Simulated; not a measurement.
What r²SCAN and CCSD(T) cost for C4H6BFO2

C4H6BFO2 (SMILES C=CC1(F)COBO1) has 14 atoms, and is taken here as neutral and with spin multiplicity 1. A run at the CCSD(T)/def2-SVP level (142 basis functions) needed 36 s, on 4 threads of an Arm Neoverse V1.

Neighbour distances include: C–F 1.39 Å, C–O 1.42 to 1.43 Å, B–O 1.37 to 1.38 Å, C–C 1.34 to 1.55 Å. Single points, run with an electronic-structure code. Hardware for each run: 4 threads of an Arm Neoverse V1.

Method   Basis                       Energy (hartree)  Correlation energy (hartree)  Wall time  Notes
MP2      def2-TZVPP (332 functions)  −430.50838        −1.44923                      11 s       8 frozen orbitals
CCSD(T)  def2-SVP (142 functions)    −429.79905        −1.24490                      36 s       8 frozen orbitals

No cost ratio is given, since the runs differ in settings.

Another geometry was used too. Neighbour distances include: C–F 1.39 Å, C–O 1.39 to 1.41 Å, B–O 1.35 to 1.37 Å, C–C 1.32 to 1.56 Å. Single point, computed with an electronic-structure code. Settings: def2-SVP (142 functions); no search from other starts. r²SCAN-D4 took 2.0 s on 4 threads of an Arm Neoverse V1. Result: energy −430.69047 hartree.

The CCSD(T)/def2-SVP run was launched with:
    dft run input.yaml --threads 4 --pin off --max-ram 7830MiB --events-out events.jsonl --progress --plain --runs-dir runs

Times are wall-clock times, each measured once on a shared host, where other jobs can slow it. The times of the program are those of a development build of December 2026. Unless noted, its times include a search for a lower state from other starts. Results belong to these settings; their convergence is not shown here.
